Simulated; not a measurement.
# C2H2KN: results and run times by method

C2H2KN has 6 atoms, and is taken here as neutral and with spin multiplicity 1. A run at the r²SCAN-D4/def2-SVP level (76 basis functions) took 1.3 s, on 1 thread of an Intel Xeon 6975P-C (Granite Rapids). Every run below took under ten seconds.

Neighbour distances include: K–N 2.33 Å, K–C 2.44 Å, C–N 1.28 to 1.47 Å, C–C 1.48 Å. Single points, run with an electronic-structure code. Each run used 1 thread of an Intel Xeon 6975P-C (Granite Rapids).
- r²SCAN-D4 (def2-SVP, 76 functions; no search from other starts): 1.3 s; energy −731.72280 hartree
- HF (STO-3G, 30 functions): 0.14 s; energy −722.67612 hartree

No cost ratio is given, since the runs differ in settings.

The r²SCAN-D4/def2-SVP run was launched with `dft run input.yaml --threads 1 --pin off --max-ram 2610MiB --events-out events.jsonl --progress --plain --runs-dir runs`.

Each time is the wall time of a single run on a host shared with other jobs, which makes it rough. The times of the program are those of a development build of December 2026. Unless noted, its times include a search for a lower state from other starts. The results hold for the settings shown, and need not be converged.
